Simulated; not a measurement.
Timings for CH4BF2N: LDA, CCSD(T) and more

CH4BF2N has 9 atoms, and is taken here as neutral and with spin multiplicity 1. A run at the CCSD(T)/def2-TZVPP level (211 basis functions) finished in 3.0 min, on 2 threads of an Arm Neoverse V1. Every run below took under five minutes.

Neighbour distances include: C–F 1.31 Å, B–F 1.39 Å, C–N 1.30 Å, B–C 1.58 Å. Single points, run with an electronic-structure code. Each run used 2 threads of an Arm Neoverse V1.

Method      Basis                       Energy (hartree)  Correlation energy (hartree)  HOMO–LUMO gap (eV)  Dipole (D)  Wall time  Notes
LDA         def2-TZVPP (211 functions)  −317.59563        –                             3.61                –           1.6 s
revPBE-D4   def2-TZVPP (211 functions)  −319.87122        –                             3.73                –           2.4 s
B97M-V      def2-TZVPP (211 functions)  −319.88681        –                             4.37                –           11 s
r²SCAN-D4   def2-TZVPP (211 functions)  −319.80731        –                             4.23                6.74        6.0 s      also forces
HSE06-D4    def2-TZVPP (211 functions)  −319.60935        –                             5.33                –           4.0 s
PBE0-D4     def2-TZVPP (211 functions)  −319.62439        –                             6.12                –           4.4 s
r²SCAN0-D4  def2-TZVPP (211 functions)  −319.76518        –                             6.49                –           6.0 s
B2PLYP      def2-TZVPP (211 functions)  −319.74621        –                             –                   –           6.0 s      5 frozen orbitals
MP2         def2-QZVPP (405 functions)  −319.42916        −1.05425                      –                   –           28 s       5 frozen orbitals
RPA@PBE     def2-TZVPP (211 functions)  −319.82965        −1.53382                      –                   –           7.0 s      5 frozen orbitals
CCSD(T)     def2-TZVPP (211 functions)  −319.39460        −1.03386                      –                   –           3.0 min    5 frozen orbitals

With matching settings and hardware, B2PLYP/def2-TZVPP took about 3.9 times as long as LDA/def2-TZVPP, RPA@PBE/def2-TZVPP about 4.5 times and CCSD(T)/def2-TZVPP about 110 times. No ratio to LDA/def2-TZVPP is drawn for r²SCAN-D4/def2-TZVPP or MP2/def2-QZVPP, since the runs differ in settings.

The CCSD(T)/def2-TZVPP run was launched with:
    dft run in.yaml --threads 2 --pin off --events-out ev --progress --plain --max-ram 4352MiB

Times are wall-clock times, each measured once on a shared host, where other jobs can slow it. The program was a development build of December 2026, and later builds may differ in speed. Unless noted, its times include a search for a lower state from other starts. Results belong to these settings; their convergence is not shown here.
